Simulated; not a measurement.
# How long does RPA@PBE take for C12H8CrO5?

C12H8CrO5 has 26 atoms, and is taken here with a charge of −1 and with spin multiplicity 4, which need not be its ground state. A run at the RPA@PBE/def2-SVP level (309 basis functions) finished in 14 s, on one NVIDIA H100 GPU and 2 threads of an AMD EPYC 7R13 (Zen 3), building on an earlier run. Every run below took under a minute.

Neighbour distances: Cr–O 1.61 to 2.01 Å, C–O 1.30 to 1.32 Å, C–C 1.40 to 1.46 Å, C–H 1.10 Å. Single points, computed with an electronic-structure code. Settings: unrestricted; no search from other starts. Each run used one NVIDIA H100 GPU and 2 threads of an AMD EPYC 7R13 (Zen 3).

| Method | Basis | Energy (hartree) | Correlation energy (hartree) | Wall time | Notes |
| --- | --- | --- | --- | --- | --- |
| PBE-D4 | def2-TZVP (620 functions) | −1882.09058 | – | 17 s | density fitting; started from an earlier run |
| r²SCAN-D4 | def2-TZVP (620 functions) | −1882.78772 | – | 21 s | density fitting; started from an earlier run |
| HF | STO-3G (111 functions) | −1855.24392 | – | 10 s |  |
| BHLYP-D4 | def2-TZVP (620 functions) | −1882.66842 | – | 23 s | density fitting; started from an earlier run |
| HSE06-D4 | def2-TZVP (620 functions) | −1882.00895 | – | 22 s | density fitting; started from an earlier run |
| PBE0-D4 | def2-TZVP (620 functions) | −1882.05769 | – | 19 s | density fitting; started from an earlier run |
| B2PLYP | def2-TZVP (620 functions) | −1882.35227 | – | 40 s | 22 frozen orbitals; density fitting; started from an earlier run |
| MP2 | def2-SVP (309 functions) | −1878.61871 | −2.62913 | 9.0 s | 22 frozen orbitals; started from an earlier run |
| RPA@PBE | def2-SVP (309 functions) | −1880.01861 | −4.36002 | 14 s | 22 frozen orbitals; started from an earlier run |

No ratio to PBE-D4/def2-TZVP is drawn for the higher levels, because of different settings or a start from an earlier run. The highest filled level lies above zero in at least one run, where the extra charge is then held only by the finite basis. ⟨S²⟩ of the unrestricted determinant reaches 6.24, against 3.75 for a pure spin state.

The RPA@PBE/def2-SVP run was launched with `dft run in.yaml --threads 2 --pin off --events-out ev --progress --plain --max-ram 32768MiB --backend cuda --devices 0, --max-vram 18GiB`.

Times are wall-clock times, each measured once on a host shared with other jobs, which makes it rough. Other jobs may have used the GPU too. The program was a development build of December 2026, and later builds may differ in speed. Results belong to these settings; their convergence is not shown here.
